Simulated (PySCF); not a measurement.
# How long does TPSSh take for YSF?

YSF has 3 atoms, and is taken here as neutral and with spin multiplicity 1. A run at the TPSSh level (63 basis functions) needed 2.1 s in PySCF, on 2 threads of an Intel Xeon Platinum 8488C (Sapphire Rapids), building on an earlier run. Every run below took under ten seconds.

Neighbour distances: Y–S 2.30 Å, Y–F 1.99 Å. Single points with forces, computed with PySCF 2.14.0. Settings: Y def2-SVP with ECP28, S def2-SVP, F def2-SVP (63 functions); density fitting; started from an earlier run. Hardware for each run: 2 threads of an Intel Xeon Platinum 8488C (Sapphire Rapids).
- M06-L: 2.4 s; energy −536.26117 hartree, HOMO–LUMO gap 2.53 eV, dipole 8.16 D
- TPSSh: 2.1 s; energy −536.26782 hartree, HOMO–LUMO gap 2.46 eV, dipole 7.93 D

No cost ratio is given, because of a start from an earlier run.

The TPSSh run was launched with `OMP_NUM_THREADS=2 python run.py`.

Times are wall-clock times, each measured once on a shared host, where other jobs can slow it. The results hold for the settings shown, and need not be converged.
